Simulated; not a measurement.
# The cost of calculations on C3HN3O3Si

C3HN3O3Si has 11 atoms, and is taken here with a charge of +1 and with spin multiplicity 2. A run at the CCSD(T)/def2-TZVPP level (335 basis functions) took 2.7 min, on one NVIDIA H100 GPU and 2 threads of an AMD EPYC 7R13 (Zen 3).

Neighbour distances: Si–N 1.69 Å, C–O 1.16 Å, C–N 1.19 Å, Si–H 1.47 Å. Single points, computed with an electronic-structure code. Settings: unrestricted. Each run used one NVIDIA H100 GPU and 2 threads of an AMD EPYC 7R13 (Zen 3).

| Method | Basis | Energy (hartree) | Correlation energy (hartree) | Wall time | Notes |
| --- | --- | --- | --- | --- | --- |
| PBE-D4 | def2-TZVPP (335 functions) | −793.66595 | – | 6.5 s |  |
| r²SCAN-D4 | def2-TZVPP (335 functions) | −794.06537 | – | 8.0 s |  |
| B3LYP-D4 | def2-TZVPP (335 functions) | −794.36015 | – | 7.0 s |  |
| PBE0-D4 | def2-TZVPP (335 functions) | −793.64906 | – | 6.0 s |  |
| ωB97M-V | def2-TZVPP (335 functions) | −794.15913 | – | 23 s |  |
| B2PLYP | def2-TZVPP (335 functions) | −793.85802 | – | 16 s | 14 frozen orbitals |
| MP2 | def2-QZVPP (613 functions) | −792.94196 | −1.84393 | 52 s | 14 frozen orbitals |
| CCSD(T) | def2-TZVPP (335 functions) | −792.88949 | −1.82187 | 2.7 min | 14 frozen orbitals |

No ratio to PBE-D4/def2-TZVPP is drawn for the higher levels, because of different settings or searches for a lower state. ⟨S²⟩ of the unrestricted determinant reaches 0.92, against 0.75 for a pure spin state.

The CCSD(T)/def2-TZVPP run was launched with `dft run in.yaml --threads 2 --pin off --events-out ev --progress --plain --max-ram 22528MiB --backend cuda --devices 0, --max-vram 18GiB`.

Times are wall-clock times, each measured once on a host shared with other jobs, which makes it rough. Other jobs may have used the GPU too. The times of the program are those of a development build of December 2026. Unless noted, its times include a search for a lower state from other starts. The results hold for the settings shown, and need not be converged.
